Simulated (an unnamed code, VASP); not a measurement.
# SrAl31HO48: results and run times by method

The system is a supercell of composition SrAl31HO48 with a charge of −1 per cell. A run at the HSE06 level (81 atoms, 1×1×1 k mesh) took 93 s in the unnamed code, on 8 threads of an Intel Xeon Platinum 8488C (Sapphire Rapids), building on an earlier run.

Cell: 81 atoms, edges of 10.361 Å, angles of 55.3°, 8.65 Å³ per atom. Single points with forces, run with the unnamed code. Settings: spin-polarised; total moment held. Each run used 8 threads of an Intel Xeon Platinum 8488C (Sapphire Rapids).

| Method | Basis | k mesh | Gap (eV) | Largest force (eV/Å) | Net moment (μB) | Wall time | Notes |
| --- | --- | --- | --- | --- | --- | --- | --- |
| PBE | PAW (an earlier set), 420 eV | 2×2×2 shifted | none | 0.112 | 1.00 | 54 s | started from an earlier run; also populations, field gradients and analysis of states |
| r²SCAN | PAW (an earlier set), 500 eV | 1×1×1 | 0.06 | 0.476 | 1.00 | 17 s |  |
| HSE06 | PAW (an earlier set), 420 eV | 1×1×1 | 0.36 | 0.582 | 1.00 | 93 s | started from an earlier run; also populations, field gradients and analysis of states |

No ratio to PBE is drawn for r²SCAN or HSE06, since the runs differ in settings. At one k point in this cell, the results of HSE06 may be off.

The cell is the same as above. Single point with forces, stress and populations, computed with VASP 6.6.1. Settings: plane waves to 580 eV with PAW (Al, H, O, Sr_sv); a 1×1×1 k mesh; spin-polarised; total moment held. r²SCAN result: largest force 0.531 eV/Å, net moment 1.00 μB.

The forces show that the atoms are well away from equilibrium.

The HSE06 run was launched with `dft run input.yaml --threads 8 --pin off --max-ram 19783MiB --backend cpu --events-out ev --progress --plain --runs-dir out`.

Each time is the wall time of a single run on a shared host, where other jobs can slow it. The unnamed code was a development build of December 2026, and later builds may differ in speed. With spin, its times can include a search for a lower state. Gaps lie between the cell's highest filled and lowest empty level on the k mesh. The 1×1×1 mesh is coarse, and a denser one would cost more. The results hold for the settings shown, and need not be converged.
